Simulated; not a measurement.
What PBE and r²SCAN cost for MnInF3

The system is a periodic cell of composition MnInF3. A relaxation of cell and atoms at the r²SCAN level (5 atoms, 6×6×6 k mesh) needed 8.2 min, on 1 thread of an Arm Neoverse V2. Every run below took under ten minutes.

Starting cell: 5 atoms, edges of 4.306 Å, angles of 90°, 15.97 Å³ per atom. Relaxations of cell and atoms, computed with an electronic-structure code. Further output: populations. Settings: a 6×6×6 k mesh; spin-polarised.

Method  Basis        Relaxed volume (Å³/atom)  Gap (eV)  Net moment (μB)  Wall time  Hardware
PBE     PAW, 420 eV  15.96                     1.33      5.00             2.4 min    1 thread, Intel Xeon Platinum 8488C (Sapphire Rapids)
r²SCAN  PAW, 500 eV  15.30                     2.28      5.00             8.2 min    1 thread, Arm Neoverse V2

No ratio is drawn from the two times, since the runs differ in hardware and settings.

The r²SCAN run was launched with:
    dft run input.yaml --threads 1 --pin off --max-ram 3072MiB --backend cpu --events-out ev --progress --plain --runs-dir out

Times are wall-clock times, each measured once on a host shared with other jobs, which makes it rough. The program was a development build of December 2026, and later builds may differ in speed. With spin, its times can include a search for a lower state. Gaps are read on the k mesh, which can miss the band edges. Some runs may not have reached the lowest state. Results belong to these settings; their convergence is not shown here.
